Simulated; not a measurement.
# Timings for NbCoSn: PBE and r²SCAN

The system is a crystal of composition NbCoSn. A relaxation of cell and atoms at the r²SCAN level (3 atoms, 8×8×8 k mesh) needed 65 s, on 1 thread of an Intel Xeon Platinum 8259CL (Cascade Lake). Every run below took under five minutes.

Starting cell: 3 atoms, space group F-43m, edges of 4.202 Å, angles of 60°, 17.49 Å³ per atom. Relaxations of cell and atoms, run with an electronic-structure code. Settings: an 8×8×8 k mesh; no spin polarisation.
- PBE (plane waves to 420 eV with PAW): 18 s on 1 thread of an Arm Neoverse V1; relaxed volume 17.71 Å³/atom, gap 1.00 eV
- r²SCAN (plane waves to 500 eV with PAW): 65 s on 1 thread of an Intel Xeon Platinum 8259CL (Cascade Lake); relaxed volume 17.38 Å³/atom, gap 1.17 eV

No ratio is drawn from the two times, since the runs differ in hardware and settings.

The r²SCAN run was launched with `dft run input.yaml --threads 1 --pin off --max-ram 2560MiB --backend cpu --events-out ev --progress --plain --runs-dir out`.

Each time is the wall time of a single run on a host shared with other jobs, which makes it rough. The times of the program are those of a development build of December 2026. Gaps are read on the k mesh, which can miss the band edges. Results belong to these settings; their convergence is not shown here.
